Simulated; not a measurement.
# Timings for CH9SbSi2: wPBEh and r²SCAN0

CH9SbSi2 has 13 atoms, and is taken here with a charge of +1 and with spin multiplicity 2. A run at the r²SCAN0/STO-3G level (59 basis functions) finished in 4.4 s, on 4 threads of an Arm Neoverse V1. Every run below took under ten seconds.

Neighbour distances include: Si–Sb 2.58 Å, Si–C 1.87 to 1.88 Å, Sb–H 1.71 Å, Si–H 1.49 Å. Single points, computed with an electronic-structure code. Settings: STO-3G (59 functions); unrestricted. Each run used 4 threads of an Arm Neoverse V1.

| Method | Energy (hartree) | Wall time | Notes |
| --- | --- | --- | --- |
| wPBEh | −6867.92170 | 4.8 s |  |
| r²SCAN0 | −6868.77618 | 4.4 s | also forces |

No cost ratio is given, since the runs differ in settings.

The r²SCAN0 run was launched with `dft run in.yaml --threads 4 --pin off --events-out ev --progress --plain --max-ram 10444MiB`.

Times are wall-clock times, each measured once on a host shared with other jobs, which makes it rough. The times of the program are those of a development build of December 2026. Unless noted, its times include a search for a lower state from other starts. The results hold for the settings shown, and need not be converged.
